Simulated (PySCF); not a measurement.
C5H10O4Si at 2 levels of theory: results, times and hardware

C5H10O4Si (SMILES CC1(OC=O)O[SiH2]CC1O) has 20 atoms, and is taken here as neutral and with spin multiplicity 1. An NMR calculation at the PBE0/6-31G* level (164 basis functions) needed 27 s in PySCF, on 1 thread of an Arm Neoverse V1. Every run below took under a minute.

Neighbour distances include: Si–O 1.64 Å, Si–C 1.90 Å, C–O 1.20 to 1.44 Å, C–C 1.53 to 1.57 Å. NMR calculation, computed with PySCF 2.14.0 (with in-house routines). Settings: 6-31G* (164 functions); density fitting. PBE0 took 27 s on 1 thread of an Arm Neoverse V1. Result: mean C shielding 119.9 ppm, mean H shielding 29.35 ppm, HOMO–LUMO gap 7.83 eV.

Another geometry was used too. Neighbour distances include: Si–O 1.64 Å, Si–C 1.93 Å, C–O 1.19 to 1.44 Å, C–C 1.52 to 1.57 Å. NMR calculation, run with PySCF 2.14.0 (with in-house routines). Settings: def2-SVP (194 functions); density fitting. KT3 took 52 s on 1 thread of an Arm Neoverse V1. Result: mean C shielding 118.0 ppm, mean H shielding 28.73 ppm, HOMO–LUMO gap 5.39 eV.

Each time is the wall time of a single run on a host shared with other jobs, which makes it rough. Results belong to these settings; their convergence is not shown here.
